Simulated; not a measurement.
# How long does PBE0 take for GaBNH4F?

GaBNH4F has 8 atoms, and is taken here as neutral and with spin multiplicity 3, which need not be its ground state. A run at the PBE0/def2-TZVPD level (204 basis functions) took 28 s, on 2 threads of an Arm Neoverse V1.

Neighbour distances include: Ga–N 1.85 Å, B–F 1.34 Å, B–N 1.41 Å, Ga–H 1.55 to 1.56 Å. Single point, computed with an electronic-structure code. Settings: def2-TZVPD (204 functions); unrestricted. PBE0 took 28 s on 2 threads of an Arm Neoverse V1. Result: energy −2106.23340 hartree.

Another geometry was used too. Neighbour distances include: Ga–N 1.85 Å, B–F 1.33 Å, B–N 1.40 Å, Ga–H 1.55 to 1.56 Å. Single point, run with an electronic-structure code. Settings: def2-SVP (94 functions); unrestricted; no search from other starts. r²SCAN-D4 took 4.8 s on 2 threads of an Arm Neoverse V1. Result: energy −2106.13497 hartree.

The PBE0/def2-TZVPD run was launched with `dft run input.yaml --threads 2 --pin off --max-ram 4350MiB --events-out events.jsonl --progress --plain --runs-dir runs`.

Times are wall-clock times, each measured once on a shared host, where other jobs can slow it. The program was a development build of December 2026, and later builds may differ in speed. Unless noted, its times include a search for a lower state from other starts. The results hold for the settings shown, and need not be converged.
